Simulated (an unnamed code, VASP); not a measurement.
# ZrPbI6 at 2 levels of theory: results, times and hardware

The system is a periodic cell of composition ZrPbI6. A relaxation of cell and atoms at the r²SCAN+rVV10 level (8 atoms, 4×4×4 k mesh) took 2.8 min in the unnamed code, on 4 threads of an Arm Neoverse V1.

Starting cell: 8 atoms, edges of 7.365, 7.369 and 7.931 Å, angles of 62.3°, 90° and 60.1°, 39.37 Å³ per atom. Relaxation of cell and atoms, run with the unnamed code. Settings: plane waves to 500 eV with PAW; a 4×4×4 k mesh; no spin polarisation. r²SCAN+rVV10 took 2.8 min on 4 threads of an Arm Neoverse V1. Result: relaxed volume 40.30 Å³/atom, gap 1.62 eV.

The cell is the same as at the start above. Single point with forces, stress and fields on a grid, computed with VASP 6.6.1. Settings: plane waves to 520 eV with PAW (I, Pb_d, Zr_sv); a 4×4×4 k mesh; no spin polarisation; PBEsol, with 1 MPI rank on an Intel Xeon (Emerald Rapids). Result: gap 1.25 eV, pressure 0.0 GPa, largest force 0.011 eV/Å.

The r²SCAN+rVV10 run was launched with `dft run input.yaml --threads 4 --pin off --max-ram 4608MiB --backend cpu --events-out ev --progress --plain --runs-dir out`.

Each time is the wall time of a single run on a shared host, where other jobs can slow it. The unnamed code was a development build of December 2026, and later builds may differ in speed. Gaps are read on the k mesh, which can miss the band edges. The results hold for the settings shown, and need not be converged.
